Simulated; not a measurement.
# What PBE and CCSDTQ cost for GeHCl

GeHCl has 3 atoms, and is taken here as neutral and with spin multiplicity 3, which need not be its ground state. A run at the CCSDTQ/cc-pVDZ level (50 basis functions) took 48 s, on one NVIDIA H100 GPU and 2 threads of an AMD EPYC 7R13 (Zen 3). Every run below took under a minute.

Neighbour distances: Ge–Cl 2.15 Å, Ge–H 1.56 Å. Single points, computed with an electronic-structure code. Settings: unrestricted.

| Method | Basis | Energy (hartree) | Correlation energy (hartree) | Wall time | Hardware | Notes |
| --- | --- | --- | --- | --- | --- | --- |
| BLYP | cc-pVTZ (91 functions) | −2537.86733 | – | 1.8 s | 1 thread, AMD EPYC 7R13 (Zen 3) |  |
| PBE | cc-pVTZ (91 functions) | −2537.30902 | – | 1.7 s | 1 thread, AMD EPYC 7R13 (Zen 3) |  |
| r²SCAN | cc-pVTZ (91 functions) | −2537.77556 | – | 3.9 s | 1 thread, AMD EPYC 7R13 (Zen 3) |  |
| HF | cc-pVTZ (91 functions) | −2535.48670 | – | 1.4 s | 1 thread, AMD EPYC 7R13 (Zen 3) |  |
| B3LYP | cc-pVTZ (91 functions) | −2537.87450 | – | 2.8 s | 1 thread, AMD EPYC 7R13 (Zen 3) |  |
| PBE0 | cc-pVTZ (91 functions) | −2537.40077 | – | 2.9 s | 1 thread, AMD EPYC 7R13 (Zen 3) |  |
| ωB97M-V | cc-pVTZ (91 functions) | −2537.67163 | – | 9.5 s | 1 thread, AMD EPYC 7R13 (Zen 3) |  |
| B2PLYP | cc-pVTZ (91 functions) | −2537.26956 | – | 3.2 s | 1 thread, AMD EPYC 7R13 (Zen 3) | 19 frozen orbitals |
| RPA@PBE | cc-pVTZ (91 functions) | −2535.92826 | −0.48057 | 2.1 s | 1 thread, AMD EPYC 7R13 (Zen 3) | 19 frozen orbitals |
| CCSD(T) | cc-pVTZ (91 functions) | −2535.79085 | −0.30415 | 6.0 s | 1 thread, AMD EPYC 7R13 (Zen 3) | 19 frozen orbitals |
| CCSDT(Q) | cc-pVTZ (91 functions) | −2535.79249 | −0.30579 | 33 s | 1 × NVIDIA H100 + 2 threads, AMD EPYC 7R13 (Zen 3) | 19 frozen orbitals |
| CCSDTQ | cc-pVDZ (50 functions) | −2535.62213 | −0.22618 | 48 s | 1 × NVIDIA H100 + 2 threads, AMD EPYC 7R13 (Zen 3) | 19 frozen orbitals |

No ratio to PBE/cc-pVTZ is drawn for the higher levels, because of different hardware or settings or searches for a lower state. CCSDT(Q)/cc-pVTZ lies 1.64 millihartree below CCSD(T)/cc-pVTZ.

The CCSDTQ/cc-pVDZ run was launched with `dft run in.yaml --threads 2 --pin off --events-out ev --progress --plain --max-ram 23808MiB --backend cuda --devices 0, --max-vram 18GiB`.

Each time is the wall time of a single run on a host shared with other jobs, which makes it rough. Other jobs may have used the GPU too. The times of the program are those of a development build of December 2026. Unless noted, its times include a search for a lower state from other starts. The results hold for the settings shown, and need not be converged.
